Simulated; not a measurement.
C3H11BS at 2 levels of theory: results, times and hardware

C3H11BS (SMILES [BH3-][SH+]C(C)C) has 16 atoms, and is taken here as neutral and with spin multiplicity 1. A run at the r²SCAN-D4/def2-SVP level (129 basis functions) needed 2.4 s, on 2 threads of an Intel Xeon Platinum 8259CL (Cascade Lake).

Neighbour distances include: C–S 1.86 Å, B–S 2.00 Å, C–C 1.52 Å, S–H 1.34 Å. Single points, run with an electronic-structure code. Each one ran with 2 threads of an Intel Xeon Platinum 8259CL (Cascade Lake).

Method     Basis                     Energy (hartree)  HOMO–LUMO gap (eV)  Wall time  Notes
r²SCAN-D4  def2-SVP (129 functions)  −543.60594        6.26                2.4 s      no search from other starts
HF         STO-3G (40 functions)     −536.17248        –                   0.32 s

No ratio is drawn from the two times, since the runs differ in settings.

The r²SCAN-D4/def2-SVP run was launched with:
    dft run input.yaml --threads 2 --pin off --max-ram 6090MiB --events-out events.jsonl --progress --plain --runs-dir runs

Each time is the wall time of a single run on a host shared with other jobs, which makes it rough. The program was a development build of December 2026, and later builds may differ in speed. Unless noted, its times include a search for a lower state from other starts. The results hold for the settings shown, and need not be converged.
